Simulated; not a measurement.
What PBE and r²SCAN cost for CuIn

The system is a crystal of composition CuIn. A run at the r²SCAN level (4 atoms, 10×10×8 k mesh) finished in 69 s, on 1 thread of an Arm Neoverse V1.

Starting cell: 4 atoms, space group Cmcm, edges of 5.632, 5.632 and 3.881 Å, angles of 90°, 90° and 137.1°, 20.95 Å³ per atom. Relaxation of cell and atoms, run with an electronic-structure code. Settings: plane waves to 420 eV with PAW; a 5×5×5 k mesh; no spin polarisation. PBE took 76 s on 1 thread of an Arm Neoverse V1. Result: relaxed volume 18.51 Å³/atom, no gap.

Another cell: 4 atoms, space group Cmcm, edges of 5.255, 5.255 and 4.214 Å, angles of 90°, 90° and 141.1°, 18.26 Å³ per atom. Single point with forces and stress, computed with an electronic-structure code. Settings: plane waves to 500 eV with PAW; a 10×10×8 k mesh; no spin polarisation. r²SCAN took 69 s on 1 thread of an Arm Neoverse V1. Result: no gap, pressure −3.4 GPa, largest force 0.056 eV/Å.

The r²SCAN run was launched with:
    dft run input.yaml --threads 1 --pin off --max-ram 2560MiB --backend cpu --events-out ev --progress --plain --runs-dir out

Times are wall-clock times, each measured once on a shared host, where other jobs can slow it. The program was a development build of December 2026, and later builds may differ in speed. Results belong to these settings; their convergence is not shown here.
